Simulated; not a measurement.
# How long does MP2 take for CH4AlBO?

CH4AlBO has 8 atoms, and is taken here with a charge of +1 and with spin multiplicity 2. A run at the MP2/def2-QZVPP level (361 basis functions) took 33 s, on 2 threads of an Arm Neoverse V1.

Neighbour distances include: Al–O 1.82 Å, Al–B 2.01 Å, B–O 1.33 Å, B–C 1.55 Å. Single points, computed with an electronic-structure code. Settings: unrestricted. Each one ran with 2 threads of an Arm Neoverse V1.

| Method | Basis | Energy (hartree) | Correlation energy (hartree) | Wall time | Notes |
| --- | --- | --- | --- | --- | --- |
| PBE-D4 | def2-TZVPP (191 functions) | −382.51266 | – | 3.7 s |  |
| r²SCAN-D4 | def2-TZVPP (191 functions) | −382.71907 | – | 8.5 s |  |
| B3LYP-D4 | def2-TZVPP (191 functions) | −382.85567 | – | 6.0 s |  |
| PBE0-D4 | def2-TZVPP (191 functions) | −382.54137 | – | 4.9 s |  |
| ωB97M-V | def2-TZVPP (191 functions) | −382.74306 | – | 17 s |  |
| B2PLYP | def2-TZVPP (191 functions) | −382.59203 | – | 13 s | 8 frozen orbitals |
| MP2 | def2-TZVPP (191 functions) | −382.04125 | −0.54850 | 5.5 s | 8 frozen orbitals |
| MP2 | def2-QZVPP (361 functions) | −382.09371 | −0.58717 | 33 s | 8 frozen orbitals |

No ratio to PBE-D4/def2-TZVPP is drawn for the higher levels, because of different settings or searches for a lower state.

The MP2/def2-QZVPP run was launched with `dft run in.yaml --threads 2 --pin off --events-out ev --progress --plain --max-ram 4352MiB`.

Times are wall-clock times, each measured once on a host shared with other jobs, which makes it rough. The times of the program are those of a development build of December 2026. Unless noted, its times include a search for a lower state from other starts. Results belong to these settings; their convergence is not shown here.
